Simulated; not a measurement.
# Timings for Sc2N2: PBE, CCSD(T) and more

Sc2N2 has 4 atoms, and is taken here as neutral and with spin multiplicity 1. A run at the CCSD(T)/def2-TZVPP level (190 basis functions) took 92 s, on 4 threads of an Arm Neoverse V2, building on an earlier run.

Neighbour distances: Sc–Sc 2.78 Å, Sc–N 1.88 to 1.99 Å, N–N 1.29 Å. Single points, computed with an electronic-structure code. Settings: no search from other starts; started from an earlier run. Hardware for each run: 4 threads of an Arm Neoverse V2.

| Method | Basis | Energy (hartree) | Correlation energy (hartree) | HOMO–LUMO gap (eV) | Dipole (D) | Wall time | Notes |
| --- | --- | --- | --- | --- | --- | --- | --- |
| PBE-D4 | def2-TZVP (152 functions) | −1630.36383 | – | 0.72 | 4.11 | 1.6 s | also forces |
| revPBE-D4 | def2-TZVP (152 functions) | −1630.69795 | – | 0.76 | – | 1.4 s |  |
| r²SCAN-D4 | def2-TZVP (152 functions) | −1630.77308 | – | 0.94 | – | 3.2 s |  |
| CAM-B3LYP-D4 | def2-TZVP (152 functions) | −1630.87862 | – | 3.54 | – | 2.8 s |  |
| PBE0-D4 | def2-TZVP (152 functions) | −1630.38547 | – | 1.87 | – | 2.6 s |  |
| CCSD(T) | def2-TZVPP (190 functions) | −1629.44090 | −1.11322 | – | – | 92 s | 12 frozen orbitals |

No ratio to PBE-D4/def2-TZVP is drawn for the higher levels, since the runs differ in settings.

The CCSD(T)/def2-TZVPP run was launched with `dft run in.yaml --threads 4 --pin off --events-out ev --progress --plain --max-ram 3916MiB`.

Each time is the wall time of a single run on a host shared with other jobs, which makes it rough. The program was a development build of December 2026, and later builds may differ in speed. Results belong to these settings; their convergence is not shown here.
